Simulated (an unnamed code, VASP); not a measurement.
# Timings for In8P8: PBEsol, HSE06 and more

The system is a slab of composition In8P8. A run at the HSE06 level (16 atoms, 3×4×1 k mesh) took 12 s in the unnamed code, on one NVIDIA GB200 GPU and 8 threads of an Arm Neoverse V2.

Cell: 16 atoms, edges of 6.808, 4.149 and 24.977 Å, angles of 90°. Single points with forces, populations and analysis of states, run with the unnamed code. Settings: a 3×4×1 k mesh; no spin polarisation. Each run used one NVIDIA GB200 GPU and 8 threads of an Arm Neoverse V2.

| Method | Basis | Gap (eV) | Largest force (eV/Å) | Wall time |
| --- | --- | --- | --- | --- |
| r²SCAN | PAW, 500 eV | 1.34 | 0.093 | 3.1 s |
| HSE06 | PAW, 420 eV | 1.69 | 0.101 | 12 s |

No cost ratio is given, since the runs differ in settings.

The cell is the same as above. Single points with forces and stress, run with VASP 6.6.1. Settings: no spin polarisation. Each run used 1 MPI rank on an AMD EPYC (Zen 5).

| Method | Basis | k mesh | Gap (eV) | Largest force (eV/Å) | Notes |
| --- | --- | --- | --- | --- | --- |
| PBEsol | PAW (In_d, P), 400 eV | 4×6×1 | 0.92 | 0.017 | also fields on a grid |
| r²SCAN | PAW (In_d, P), 440 eV | 3×4×1 | 1.34 | 0.098 |  |

r²SCAN includes a first step with PBE.

Another structure of this composition, at the start: 16 atoms, edges of 6.837, 7.227 and 20.259 Å, angles of 90°. Relaxation of the atoms, run with the unnamed code. Settings: plane waves to 500 eV with PAW (an earlier set); a 4×4×1 k mesh; no spin polarisation. r²SCAN took 55 s on one NVIDIA H100 GPU and 2 threads of an AMD EPYC 7R13 (Zen 3). Result: gap 1.86 eV.

The HSE06 run was launched with `dft run in.yaml --threads 8 --pin off --max-ram 118750MiB --runs-dir r --events-out ev --progress --plain --backend cuda --devices 0, --max-vram 170GiB`.

Times are wall-clock times, each measured once on a shared host, where other jobs can slow it. Other jobs may have used the GPU too. The times of the unnamed code are those of a development build of December 2026. Gaps lie between the cell's highest filled and lowest empty level on the k mesh. Results belong to these settings; their convergence is not shown here.
